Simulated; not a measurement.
What LDA and CCSD(T) cost for C2H5ClOZn

C2H5ClOZn (SMILES CC[O][Zn][Cl]) has 10 atoms, and is taken here as neutral and with spin multiplicity 1. A run at the CCSD(T)/def2-TZVPP level (269 basis functions) needed 5.4 min, on 4 threads of an Arm Neoverse V1.

Neighbour distances include: Zn–Cl 2.08 Å, Zn–O 1.76 Å, C–O 1.41 Å, C–C 1.51 Å. Single points, computed with an electronic-structure code. Each one ran with 4 threads of an Arm Neoverse V1.

Method      Basis                       Energy (hartree)  Correlation energy (hartree)  HOMO–LUMO gap (eV)  Dipole (D)  Wall time  Notes
LDA         def2-TZVPP (269 functions)  −2388.51744       –                             3.91                –           1.8 s
BLYP-D4     def2-TZVPP (269 functions)  −2394.22209       –                             3.96                –           2.8 s
B97M-V      def2-TZVPP (269 functions)  −2393.68504       –                             4.49                –           14 s
r²SCAN-D4   def2-TZVPP (269 functions)  −2394.05393       –                             4.59                1.57        7.0 s      also forces
HSE06-D4    def2-TZVPP (269 functions)  −2393.59095       –                             5.63                –           5.0 s
PBE0-D4     def2-TZVPP (269 functions)  −2393.60875       –                             6.41                –           4.8 s
r²SCAN0-D4  def2-TZVPP (269 functions)  −2393.99404       –                             6.80                –           8.1 s
PBE-QIDH    def2-TZVPP (269 functions)  −2393.25503       –                             –                   –           8.0 s      17 frozen orbitals
MP2         def2-QZVPP (491 functions)  −2392.39287       −1.37367                      –                   –           28 s       17 frozen orbitals
RPA@PBE     def2-TZVPP (269 functions)  −2392.75340       −1.88385                      –                   –           7.5 s      17 frozen orbitals
CCSD(T)     def2-TZVPP (269 functions)  −2392.26854       −1.31318                      –                   –           5.4 min    17 frozen orbitals

At the same numerical settings on the same kind of machine, PBE-QIDH/def2-TZVPP took about 4.4 times as long as LDA/def2-TZVPP, RPA@PBE/def2-TZVPP about 4.1 times and CCSD(T)/def2-TZVPP about 180 times. No ratio to LDA/def2-TZVPP is drawn for r²SCAN-D4/def2-TZVPP or MP2/def2-QZVPP, since the runs differ in settings.

The CCSD(T)/def2-TZVPP run was launched with:
    dft run in.yaml --threads 4 --pin off --events-out ev --progress --plain --max-ram 10444MiB

Times are wall-clock times, each measured once on a shared host, where other jobs can slow it. The program was a development build of December 2026, and later builds may differ in speed. Unless noted, its times include a search for a lower state from other starts. Results belong to these settings; their convergence is not shown here.
